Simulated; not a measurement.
What r²SCAN and HSE06 cost for Y32ZnN32

The system is a supercell of composition Y32ZnN32 with a charge of +2 per cell. A run at the HSE06 level (65 atoms, 1×1×1 shifted k mesh) finished in 16 s, on one NVIDIA GB200 GPU and 8 threads of an Arm Neoverse V2.

Cell: 65 atoms, edges of 9.713 Å, angles of 90°, 14.10 Å³ per atom. Single points with forces, populations and analysis of states, computed with an electronic-structure code. Settings: a 1×1×1 shifted k mesh; no spin polarisation; symmetry off. Each one ran with one NVIDIA GB200 GPU and 8 threads of an Arm Neoverse V2.

Method  Basis        Gap (eV)  Largest force (eV/Å)  Wall time
r²SCAN  PAW, 500 eV  1.82      0.075                 4.6 s
HSE06   PAW, 420 eV  2.47      0.081                 16 s

No cost ratio is given, since the runs differ in settings.

The HSE06 run was launched with:
    dft run in.yaml --threads 8 --pin off --max-ram 118750MiB --runs-dir r --events-out ev --progress --plain --backend cuda --devices 0, --max-vram 170GiB

Each time is the wall time of a single run on a host shared with other jobs, which makes it rough. Other jobs may have used the GPU too. The program was a development build of December 2026, and later builds may differ in speed. Gaps lie between the cell's highest filled and lowest empty level on the k mesh. Results belong to these settings; their convergence is not shown here.
